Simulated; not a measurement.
# What r²SCAN and MP2 cost for SiBrCl3

SiBrCl3 (SMILES Cl[Si-](Cl)[Cl+]Br) has 5 atoms, and is taken here as neutral and with spin multiplicity 1. A run at the MP2/def2-TZVPP level (216 basis functions) needed 16 s, on 2 threads of an Arm Neoverse V2. Every run below took under a minute.

Neighbour distances: Br–Cl 2.59 Å, Si–Cl 2.06 to 2.11 Å. Single points, run with an electronic-structure code. Hardware for each run: 2 threads of an Arm Neoverse V2.

| Method | Basis | Energy (hartree) | Correlation energy (hartree) | HOMO–LUMO gap (eV) | Dipole (D) | Wall time | Notes |
| --- | --- | --- | --- | --- | --- | --- | --- |
| PBE0 | def2-TZVPD (238 functions) | −4243.49437 | – | 2.55 | 4.73 | 14 s | also forces |
| MP2 | def2-TZVPP (216 functions) | −4240.90546 | −0.99564 | – | – | 16 s | 29 frozen orbitals |

No ratio is drawn from the two times, since the runs differ in settings.

Another geometry was used too. Neighbour distances: Br–Cl 2.68 Å, Si–Cl 1.98 to 2.00 Å. Single point, run with an electronic-structure code. Settings: def2-SVP (104 functions); no search from other starts. r²SCAN-D4 took 2.0 s on 2 threads of an Arm Neoverse V2. Result: energy −4243.35711 hartree.

The MP2/def2-TZVPP run was launched with `dft run input.yaml --threads 2 --pin off --max-ram 4350MiB --events-out events.jsonl --progress --plain --runs-dir runs`.

Each time is the wall time of a single run on a host shared with other jobs, which makes it rough. The program was a development build of December 2026, and later builds may differ in speed. Unless noted, its times include a search for a lower state from other starts. The results hold for the settings shown, and need not be converged.
